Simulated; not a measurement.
# How long does r²SCAN take for C4H6N2O2Si?

C4H6N2O2Si (SMILES O=COc1nccn1[SiH3]) has 15 atoms, and is taken here as neutral and with spin multiplicity 1. A run at the r²SCAN-D4/def2-SVP level (160 basis functions) needed 2.2 s, on 4 threads of an Arm Neoverse V2. Every run below took under ten seconds.

Neighbour distances include: Si–N 1.78 Å, C–O 1.20 to 1.37 Å, C–N 1.30 to 1.37 Å, C–C 1.36 Å. Single points, computed with an electronic-structure code. Hardware for each run: 4 threads of an Arm Neoverse V2.

| Method | Basis | Energy (hartree) | Wall time | Notes |
| --- | --- | --- | --- | --- |
| r²SCAN-D4 | def2-SVP (160 functions) | −704.83610 | 2.2 s | no search from other starts |
| HF | STO-3G (55 functions) | −693.86200 | 0.24 s |  |

No cost ratio is given, since the runs differ in settings.

The r²SCAN-D4/def2-SVP run was launched with `dft run input.yaml --threads 4 --pin off --max-ram 7830MiB --events-out events.jsonl --progress --plain --runs-dir runs`.

Each time is the wall time of a single run on a shared host, where other jobs can slow it. The times of the program are those of a development build of December 2026. Unless noted, its times include a search for a lower state from other starts. Results belong to these settings; their convergence is not shown here.
